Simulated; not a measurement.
# The cost of calculations on Ga12N12H32

Ga12N12H32 has 56 atoms, and is taken here as neutral and with spin multiplicity 3, which need not be its ground state. A run at the PBE0-D4/def2-TZVP level (1140 basis functions) finished in 69 s, on one NVIDIA H100 GPU and 11 threads of an AMD EPYC 7R13 (Zen 3). Every run below took under five minutes.

Neighbour distances: Ga–N 1.92 to 2.05 Å, Ga–H 1.57 to 1.61 Å, N–H 1.03 to 1.04 Å. Single points, computed with an electronic-structure code. Settings: def2-TZVP (1140 functions); unrestricted; no search from other starts; density fitting. Hardware for each run: one NVIDIA H100 GPU and 11 threads of an AMD EPYC 7R13 (Zen 3).
- PBE-D4 (started from an earlier run): 23 s; energy −23771.17408 hartree
- PBE0-D4: 69 s; energy −23771.67103 hartree

No cost ratio is given, since the runs differ in settings.

The PBE0-D4 run was launched with `dft run in.yaml --threads 11 --pin off --events-out ev --progress --plain --max-ram 174080MiB --backend cuda --devices 0, --max-vram 75GiB`.

Times are wall-clock times, each measured once on a shared host, where other jobs can slow it. The program was a development build of December 2026, and later builds may differ in speed. The results hold for the settings shown, and need not be converged.
